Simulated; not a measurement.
# CuTl23S12 at 2 levels of theory: results, times and hardware

The system is a supercell of composition CuTl23S12. A run at the r²SCAN level (36 atoms, 3×2×2 k mesh) took 2.6 min, on 4 threads of an Arm Neoverse V2.

Starting cell: 36 atoms, edges of 8.100, 12.150 and 12.127 Å, angles of 90°, 90° and 120°, 28.71 Å³ per atom. Relaxation of the atoms, computed with an electronic-structure code. Further output: populations and field gradients. Settings: plane waves to 420 eV with PAW; a 3×2×2 k mesh; no spin polarisation. PBE took 11 min on 4 threads of an Arm Neoverse V2. Result: gap 0.47 eV.

Cell: 36 atoms, edges of 8.100, 12.150 and 12.127 Å, angles of 90°, 90° and 120°, 28.71 Å³ per atom. Its atoms' positions may differ from those above. Single point with forces, stress, populations and field gradients, computed with an electronic-structure code. Settings: plane waves to 500 eV with PAW; a 3×2×2 k mesh; no spin polarisation. r²SCAN took 2.6 min on 4 threads of an Arm Neoverse V2. Result: gap 0.67 eV, pressure 1.2 GPa, largest force 0.069 eV/Å.

The r²SCAN run was launched with `dft run input.yaml --threads 4 --pin off --max-ram 8192MiB --backend cpu --events-out ev --progress --plain --runs-dir out`.

Each time is the wall time of a single run on a host shared with other jobs, which makes it rough. The times of the program are those of a development build of December 2026. Gaps lie between the cell's highest filled and lowest empty level on the k mesh. Results belong to these settings; their convergence is not shown here.
